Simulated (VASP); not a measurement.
# The cost of calculations on LuPd3

The system is a crystal of composition LuPd3. A run at the HSE06 level (4 atoms, 3×3×3 k mesh) finished in 16 min in VASP, with 1 MPI rank on an Intel Xeon Platinum 8375C (Ice Lake).

Starting cell: 4 atoms, space group Pm-3m, edges of 4.008 Å, angles of 90°, 16.10 Å³ per atom. Relaxations of cell and atoms, run with VASP 6.6.1. Settings: plane waves to 600 eV with PAW (Lu, Pd); a 5×5×5 k mesh; no spin polarisation. Each one ran with 1 MPI rank on an Intel Xeon Platinum 8488C (Sapphire Rapids).
- revPBE: 4.9 min; relaxed volume 17.48 Å³/atom, no gap
- r²SCAN: 5.9 min; relaxed volume 16.66 Å³/atom, no gap

No ratio is drawn from the two times, since the runs differ in settings. The cell relaxes to 16.66 Å³ per atom with r²SCAN, against 17.48 with revPBE. The time of r²SCAN includes a first step with PBE, which took 38 s. A busy host probably lengthened the run of r²SCAN.

Another cell: 4 atoms, space group Pm-3m, edges of 4.069 Å, angles of 90°, 16.84 Å³ per atom. Single point, run with VASP 6.6.1. Settings: plane waves to 520 eV with PAW (Lu, Pd); a 3×3×3 k mesh; no spin polarisation. HSE06 took 16 min with 1 MPI rank on an Intel Xeon Platinum 8375C (Ice Lake). Result: no gap, pressure 0.6 GPa.

The time of HSE06 includes a first step with PBE, which took 11 s.

Each step of the HSE06 run was launched with `mpirun -np 1 vasp_std > vasp.out`.

Each time is the wall time of a single run on a shared host, where other jobs can slow it. The 3×3×3 mesh is coarse, and a denser one would cost more. The results hold for the settings shown, and need not be converged.
